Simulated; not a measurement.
# What PBE and r²SCAN cost for MnIr3

The system is a crystal of composition MnIr3. A relaxation of cell and atoms at the r²SCAN level (4 atoms, 12×12×12 k mesh) took 4.4 min, on 1 thread of an Intel Xeon Platinum 8488C (Sapphire Rapids).

Starting cell: 4 atoms, space group Pm-3m, edges of 3.815 Å, angles of 90°, 13.88 Å³ per atom. Relaxations of cell and atoms, run with an electronic-structure code. Further output: populations. Settings: a 12×12×12 k mesh; spin-polarised.

| Method | Basis | Relaxed volume (Å³/atom) | Gap (eV) | Net moment (μB) | Wall time | Hardware | Notes |
| --- | --- | --- | --- | --- | --- | --- | --- |
| PBE | PAW, 420 eV | 13.93 | none | 2.09 | 2.9 min | 1 thread, Intel Xeon Platinum 8259CL (Cascade Lake) |  |
| r²SCAN | PAW, 500 eV | 13.86 | none | 2.31 | 4.4 min | 1 thread, Intel Xeon Platinum 8488C (Sapphire Rapids) | also fields on a grid |

No ratio is drawn from the two times, since the runs differ in hardware and settings.

The r²SCAN run was launched with `dft run input.yaml --threads 1 --pin off --max-ram 3072MiB --backend cpu --events-out ev --progress --plain --runs-dir out`.

Times are wall-clock times, each measured once on a shared host, where other jobs can slow it. The program was a development build of December 2026, and later builds may differ in speed. With spin, its times can include a search for a lower state. Some runs may not have reached the lowest state. The results hold for the settings shown, and need not be converged.
